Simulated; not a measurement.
# Timings for Ge3As2: PBE and r²SCAN

The system is a crystal of composition Ge3As2. A run at the r²SCAN level (5 atoms, 10×10×10 k mesh) needed 2.2 min, on 1 thread of an AMD EPYC 7R43 (Zen 3). Every run below took under ten minutes.

Cell: 5 atoms, space group Imm2, edges of 6.847 Å, angles of 147.3°, 54.2° and 138.1°, 23.03 Å³ per atom. Single points with forces and stress, run with an electronic-structure code. Settings: a 10×10×10 k mesh; no spin polarisation. Each one ran with 1 thread of an AMD EPYC 7R43 (Zen 3).

| Method | Basis | Gap (eV) | Pressure (GPa) | Largest force (eV/Å) | Wall time | Notes |
| --- | --- | --- | --- | --- | --- | --- |
| PBE | PAW, 420 eV | none | 0.0 | 0.001 | 6.2 min | also bands on a path, DOS, Bader charges, populations and fields on a grid |
| r²SCAN | PAW, 500 eV | none | −2.0 | 0.222 | 2.2 min |  |

No cost ratio is given, since the runs differ in settings.

The r²SCAN run was launched with `dft run input.yaml --threads 1 --pin off --max-ram 2560MiB --backend cpu --events-out ev --progress --plain --runs-dir out`.

Times are wall-clock times, each measured once on a host shared with other jobs, which makes it rough. The program was a development build of December 2026, and later builds may differ in speed. Results belong to these settings; their convergence is not shown here.
